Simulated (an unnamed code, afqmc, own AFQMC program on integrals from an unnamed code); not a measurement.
ScCl2 at 8 levels of theory: results, times and hardware

ScCl2 has 3 atoms, and is taken here as neutral and with spin multiplicity 2.

Neighbour distances: Sc–Cl 2.28 Å. Single points, run with the unnamed code. Settings: unrestricted.

Method   Basis                       Energy (hartree)  Correlation energy (hartree)  Wall time  Hardware                                           Notes
PBE      def2-TZVP (119 functions)   −1680.66845       –                             24 s       1 thread, AMD EPYC 7R13 (Zen 3)
r²SCAN   def2-TZVP (119 functions)   −1681.17516       –                             74 s       1 thread, AMD EPYC 7R13 (Zen 3)
B3LYP    def2-TZVP (119 functions)   −1681.31429       –                             14 s       1 thread, AMD EPYC 7R13 (Zen 3)
PBE0     def2-TZVP (119 functions)   −1680.77397       –                             13 s       1 thread, AMD EPYC 7R13 (Zen 3)
ωB97M-V  def2-TZVP (119 functions)   −1681.17655       –                             56 s       1 thread, AMD EPYC 7R13 (Zen 3)
B2PLYP   def2-TZVP (119 functions)   −1680.77413       –                             23 s       1 thread, AMD EPYC 7R13 (Zen 3)                    19 frozen orbitals
CCSD(T)  def2-TZVPP (148 functions)  −1679.43507       −0.47780                      11 s       1 × NVIDIA H100 + 1 thread, AMD EPYC 7R13 (Zen 3)  19 frozen orbitals
CCSD(T)  def2-QZVPP (233 functions)  −1679.51659       −0.51955                      21 s       1 × NVIDIA H100 + 1 thread, AMD EPYC 7R13 (Zen 3)  19 frozen orbitals

No ratio to PBE/def2-TZVP is drawn for the higher levels, because of different hardware or settings or searches for a lower state. The T1 diagnostic reaches 0.089, so coupled cluster is less dependable here than usual.

The geometry is the same as above. Single point, computed with afqmc (an in-house AFQMC program). Settings: def2-TZVP (119 functions); unrestricted; 17 correlated electrons; integrals made beforehand; AFQMC/CISD (phaseless, with the CISD trial state; statistical error 0.32 millihartree). Result: energy −1679.42455 hartree.

Neighbour distances at the start: Sc–Cl 1.15 to 2.16 Å. Geometry optimisation, computed with the unnamed code. Settings: def2-SVP (67 functions); unrestricted. PBE0 took 14 s on one NVIDIA H100 GPU and 1 thread of an AMD EPYC 7R13 (Zen 3). Result: energy −1680.35990 hartree, dipole 3.69 D.

The AFQMC/CISD/def2-TZVP run was launched with:
    afqmc ham --method phaseless --trial cisd --walkers 1500 --populations 20 --least-time 60 --time-step 0.005 --steps-per-block 50 --equilibration-blocks 40 --max-blocks 4000 --target-error 0.00024 --factor-cut 1e-05 --start spin_pure --seed 1656 --release-times 0.24,0.6,1.2,1.8,2.6 --release-step 0.04 --release-every 4 --taylor-order 6

Each time is the wall time of a single run on a shared host, where other jobs can slow it. Other jobs may have used the GPU too. The times of the unnamed code are those of a development build of December 2026. Unless noted, its times include a search for a lower state from other starts. Results belong to these settings; their convergence is not shown here.
